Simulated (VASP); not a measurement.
# How long does r²SCAN take for Cs2RbDyF6?

The system is a crystal of composition Cs2RbDyF6. A run at the r²SCAN level (10 atoms, 2×2×2 k mesh) took 33 min in VASP, with 1 MPI rank on an AMD EPYC (Zen 5).

Cell: 10 atoms, space group Fm-3m, edges of 6.830 Å, angles of 60°, 22.53 Å³ per atom. Single points with forces, stress and populations, run with VASP 6.6.1. Settings: a 2×2×2 k mesh; spin-polarised.

| Method | Basis | Gap (eV) | Pressure (GPa) | Largest force (eV/Å) | Net moment (μB) | Wall time | Hardware |
| --- | --- | --- | --- | --- | --- | --- | --- |
| PBE | PAW (Cs_sv, Dy, F, Rb_sv), 600 eV | none | 2.3 | 0.397 | 5.00 | 18 min | 1 MPI rank, AMD EPYC 7R13 (Zen 3) |
| r²SCAN | PAW (Cs_sv, Dy, F, Rb_sv), 800 eV | none | 0.8 | 0.280 | 5.00 | 33 min | 1 MPI rank, AMD EPYC (Zen 5) |

No ratio is drawn from the two times, since the runs differ in hardware and settings. The time of r²SCAN includes a first step with PBE, which took 9.8 min.

Each step of the r²SCAN run was launched with `mpirun -np 1 vasp_std > vasp.out`.

Times are wall-clock times, each measured once on a shared host, where other jobs can slow it. The 2×2×2 mesh is coarse, and a denser one would cost more. Some runs may not have reached the lowest state. Results belong to these settings; their convergence is not shown here.
